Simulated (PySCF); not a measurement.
# C5H5Cl2Pm at 2 levels of theory: results, times and hardware

C5H5Cl2Pm has 13 atoms, and is taken here as neutral and with spin multiplicity 1. A run at the B3LYP level (164 basis functions) took 30 s in PySCF, on 4 threads of an Intel Xeon at 2.5 GHz (Skylake/Cascade Lake), building on an earlier run.

Neighbour distances: Pm–Cl 2.56 Å, Pm–C 2.71 to 2.72 Å, C–C 1.41 to 1.42 Å, C–H 1.09 Å. Single points with forces, run with PySCF 2.14.0. Settings: Pm lcecp-1-SVP with ECP50, C def2-SVP, H def2-SVP, Cl def2-SVP (164 functions); density fitting; 4 f electrons in the core, outside the multiplicity; started from an earlier run. Each run used 4 threads of an Intel Xeon at 2.5 GHz (Skylake/Cascade Lake).

| Method | Energy (hartree) | HOMO–LUMO gap (eV) | Dipole (D) | Wall time |
| --- | --- | --- | --- | --- |
| HF | −1144.71664 | 9.79 | 3.70 | 15 s |
| B3LYP | −1147.87716 | 4.53 | 3.25 | 30 s |

No ratio is drawn from the two times, because of a start from an earlier run.

The B3LYP run was launched with `OMP_NUM_THREADS=4 python run.py`.

Times are wall-clock times, each measured once on a shared host, where other jobs can slow it. The results hold for the settings shown, and need not be converged.
